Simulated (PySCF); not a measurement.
# The cost of calculations on C9H8

C9H8 (SMILES C#CC=C(C#C)C(=C)C) has 17 atoms, and is taken here as neutral and with spin multiplicity 1. An NMR calculation at the PBE0/pcSseg-1 level (193 basis functions) took 89 s in PySCF, on 1 thread of an Intel Xeon at 2.5 GHz. Every run below took under five minutes.

Neighbour distances: C–C 1.20 to 1.50 Å, C–H 1.05 to 1.09 Å. NMR calculation, run with PySCF 2.14.0 (with in-house routines). Settings: pcSseg-1 (193 functions); density fitting. PBE0 took 89 s on 1 thread of an Intel Xeon at 2.5 GHz. Result: mean C shielding 82.3 ppm, mean H shielding 27.97 ppm, HOMO–LUMO gap 4.78 eV.

Neighbour distances: C–C 1.20 to 1.50 Å, C–H 1.05 to 1.09 Å. NMR calculation with field gradients and a triplet excitation, computed with PySCF 2.14.0 (with in-house routines). Settings: 6-31G (97 functions); density fitting. B97-D took 60 s on 1 thread of an Intel Xeon at 2.5 GHz. Result: mean C shielding 105.4 ppm, mean H shielding 29.44 ppm, HOMO–LUMO gap 3.04 eV.

Each time is the wall time of a single run on a shared host, where other jobs can slow it. Results belong to these settings; their convergence is not shown here.
